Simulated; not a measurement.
# What PBE and HSE06 cost for AgAlTe2

The system is a crystal of composition AgAlTe2. A run at the HSE06 level (4 atoms, 4×4×2 k mesh) needed 23 s, on 4 threads of an Intel Xeon 6975P-C (Granite Rapids). Every run below took under five minutes.

Cell: 4 atoms, space group P-4m2, edges of 4.325, 4.325 and 6.568 Å, angles of 90°, 30.72 Å³ per atom. Single points, computed with an electronic-structure code. Settings: no spin polarisation. Each one ran with 4 threads of an Intel Xeon 6975P-C (Granite Rapids).
- PBE (plane waves to 420 eV with PAW; 6×6×4 mesh; also optical spectra): 64 s; gap 0.62 eV
- r²SCAN (plane waves to 500 eV with PAW; 6×6×4 mesh; also optical spectra): 93 s; gap 1.07 eV
- HSE06 (plane waves to 420 eV with PAW; 4×4×2 mesh; also forces, stress and bands on a path): 23 s; gap 1.45 eV, pressure 0.1 GPa, largest force 0.127 eV/Å

No ratio to PBE is drawn for r²SCAN or HSE06, since the runs differ in settings.

The HSE06 run was launched with `dft run input.yaml --threads 4 --pin off --max-ram 3686MiB --backend cpu --events-out ev --progress --plain --runs-dir out`.

Times are wall-clock times, each measured once on a shared host, where other jobs can slow it. The times of the program are those of a development build of December 2026. Gaps are read on the k mesh, which can miss the band edges. The results hold for the settings shown, and need not be converged.
